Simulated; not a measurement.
# The cost of calculations on Si2H4OCl

Si2H4OCl has 8 atoms, and is taken here with a charge of +1 and with spin multiplicity 1. A run at the r²SCAN-D4/def2-SVP level (88 basis functions) needed 5.1 s, on 1 thread of an AMD EPYC (Zen 3). Every run below took under ten seconds.

Neighbour distances: Si–Cl 2.01 Å, Si–Si 2.31 Å, Si–H 1.47 to 1.49 Å, O–H 0.96 Å. No bond of normal length joins Si2H2Cl and H2O, which come within 2.35 Å. Single points, computed with an electronic-structure code. Hardware for each run: 1 thread of an AMD EPYC (Zen 3).
- r²SCAN-D4 (def2-SVP, 88 functions; no search from other starts): 5.1 s; energy −1115.98878 hartree, HOMO–LUMO gap 0.72 eV
- HF (STO-3G, 36 functions): 0.57 s; energy −1101.74001 hartree

No ratio is drawn from the two times, since the runs differ in settings.

The r²SCAN-D4/def2-SVP run was launched with `dft run input.yaml --threads 1 --pin off --max-ram 2610MiB --events-out events.jsonl --progress --plain --runs-dir runs`.

Each time is the wall time of a single run on a host shared with other jobs, which makes it rough. The times of the program are those of a development build of December 2026. Unless noted, its times include a search for a lower state from other starts. Results belong to these settings; their convergence is not shown here.
